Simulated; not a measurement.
# How long does CCSD(T) take for InNH4O?

InNH4O has 7 atoms, and is taken here with a charge of +1 and with spin multiplicity 2. A run at the CCSD(T)/def2-QZVPP level (316 basis functions) took 37 s, on one NVIDIA H100 GPU and 2 threads of an AMD EPYC 7R13 (Zen 3). Every run below took under a minute.

Neighbour distances include: In–O 1.99 Å, In–N 2.00 Å, In–H 1.70 Å, O–H 0.96 Å. Single points, computed with an electronic-structure code. Settings: unrestricted; core potential.

| Method | Basis | Energy (hartree) | Correlation energy (hartree) | Wall time | Hardware | Notes |
| --- | --- | --- | --- | --- | --- | --- |
| PBE-D4 | def2-TZVPP (168 functions) | −322.11379 | – | 5.5 s | 2 threads, AMD EPYC 7R13 (Zen 3) |  |
| r²SCAN-D4 | def2-TZVPP (168 functions) | −322.25992 | – | 8.5 s | 2 threads, AMD EPYC 7R13 (Zen 3) |  |
| B3LYP-D4 | def2-TZVPP (168 functions) | −322.32506 | – | 5.5 s | 2 threads, AMD EPYC 7R13 (Zen 3) |  |
| PBE0-D4 | def2-TZVPP (168 functions) | −322.10452 | – | 5.0 s | 2 threads, AMD EPYC 7R13 (Zen 3) |  |
| ωB97M-V | def2-TZVPP (168 functions) | −322.14079 | – | 14 s | 2 threads, AMD EPYC 7R13 (Zen 3) |  |
| B2PLYP | def2-TZVPP (168 functions) | −321.93900 | – | 10 s | 2 threads, AMD EPYC 7R13 (Zen 3) | 6 frozen orbitals |
| CCSD(T) | def2-TZVPP (168 functions) | −321.36541 | −0.73637 | 4.6 s | 1 × NVIDIA H100 + 2 threads, AMD EPYC 7R13 (Zen 3) | 6 frozen orbitals |
| CCSD(T) | def2-QZVPP (316 functions) | −321.57304 | −0.93587 | 37 s | 1 × NVIDIA H100 + 2 threads, AMD EPYC 7R13 (Zen 3) | 6 frozen orbitals |

No ratio to PBE-D4/def2-TZVPP is drawn for the higher levels, because of different hardware or settings or searches for a lower state.

The CCSD(T)/def2-QZVPP run was launched with `dft run in.yaml --threads 2 --pin off --events-out ev --progress --plain --max-ram 22528MiB --backend cuda --devices 0, --max-vram 18GiB`.

Each time is the wall time of a single run on a host shared with other jobs, which makes it rough. Other jobs may have used the GPU too. The times of the program are those of a development build of December 2026. Unless noted, its times include a search for a lower state from other starts. The results hold for the settings shown, and need not be converged.
